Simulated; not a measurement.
# What PBE and r²SCAN cost for Cs2NaGaF6

The system is a crystal of composition Cs2NaGaF6. A run at the r²SCAN level (10 atoms, 6×6×6 k mesh) needed 12 s, on 2 threads of an Arm Neoverse V1. Every run below took under a minute.

Cell: 10 atoms, space group Fm-3m, edges of 6.134 Å, angles of 60°, 16.32 Å³ per atom. Single points with forces, stress and bands on a path, computed with an electronic-structure code. Settings: a 6×6×6 k mesh; no spin polarisation. Each one ran with 2 threads of an Arm Neoverse V1.
- PBE (plane waves to 420 eV with PAW): 5.5 s; gap 6.29 eV, pressure 3.5 GPa, largest force 0.366 eV/Å
- r²SCAN (plane waves to 500 eV with PAW): 12 s; gap 7.18 eV, pressure 0.0 GPa, largest force 0.000 eV/Å

No ratio is drawn from the two times, since the runs differ in settings.

The r²SCAN run was launched with `dft run input.yaml --threads 2 --pin off --max-ram 3686MiB --backend cpu --events-out ev --progress --plain --runs-dir out`.

Times are wall-clock times, each measured once on a shared host, where other jobs can slow it. The program was a development build of December 2026, and later builds may differ in speed. Gaps are read on the k mesh, which can miss the band edges. Results belong to these settings; their convergence is not shown here.
